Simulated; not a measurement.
Timings for AuH4O4: PBE, PBE0 and more

AuH4O4 has 9 atoms, and is taken here with a charge of −1 and with spin multiplicity 3, which need not be its ground state. A run at the PBE0-D4/def2-TZVPD level (239 basis functions) needed 2.9 s, on 4 threads of an AMD EPYC 9R45 (Zen 5), building on an earlier run. Every run below took under ten seconds.

Neighbour distances: Au–O 2.03 to 2.20 Å, O–H 0.96 to 0.97 Å. Single points, computed with an electronic-structure code. Settings: def2-TZVPD (239 functions); unrestricted; no search from other starts; core potential; started from an earlier run. Hardware for each run: 4 threads of an AMD EPYC 9R45 (Zen 5).

Method        Energy (hartree)  Wall time
BLYP-D4       −439.11410        2.0 s
PBE-D4        −438.89159        1.8 s
B97M-V        −439.03431        5.5 s
r²SCAN-D4     −439.06701        3.2 s
CAM-B3LYP-D4  −439.00047        3.6 s
LC-ωPBE       −438.97381        3.4 s
PBE0-D4       −438.80840        2.9 s

No ratio to PBE-D4 is drawn for the higher levels, because of a start from an earlier run.

The PBE0-D4 run was launched with:
    dft run in.yaml --threads 4 --pin off --events-out ev --progress --plain --max-ram 3916MiB

Each time is the wall time of a single run on a host shared with other jobs, which makes it rough. The program was a development build of December 2026, and later builds may differ in speed. The results hold for the settings shown, and need not be converged.
